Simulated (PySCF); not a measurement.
# How long does MP2 take for C2H4SSe?

C2H4SSe (SMILES CSC=[Se]) has 8 atoms, and is taken here as neutral and with spin multiplicity 1. A run at the MP2/6-31G* level (86 basis functions) finished in 3.0 s in PySCF, on 1 thread of an Arm Neoverse V1. Every run below took under a minute.

Neighbour distances: C–Se 1.76 Å, C–S 1.72 to 1.82 Å, C–H 1.08 to 1.09 Å. Single points, run with PySCF 2.14.0. Each one ran with 1 thread of an Arm Neoverse V1.
- HF (ccECP-cc-pVTZ, 172 functions; core potential): 22 s; energy −32.45796 hartree, HOMO–LUMO gap 9.73 eV, dipole 4.52 D
- MP2 (6-31G*, 86 functions; 16 frozen orbitals): 3.0 s; energy −2875.71671 hartree, correlation energy −0.63931 hartree

No cost ratio is given, since the runs differ in settings.

The MP2/6-31G* run was launched with `OMP_NUM_THREADS=1 python input.py`.

Each time is the wall time of a single run on a shared host, where other jobs can slow it. The results hold for the settings shown, and need not be converged.
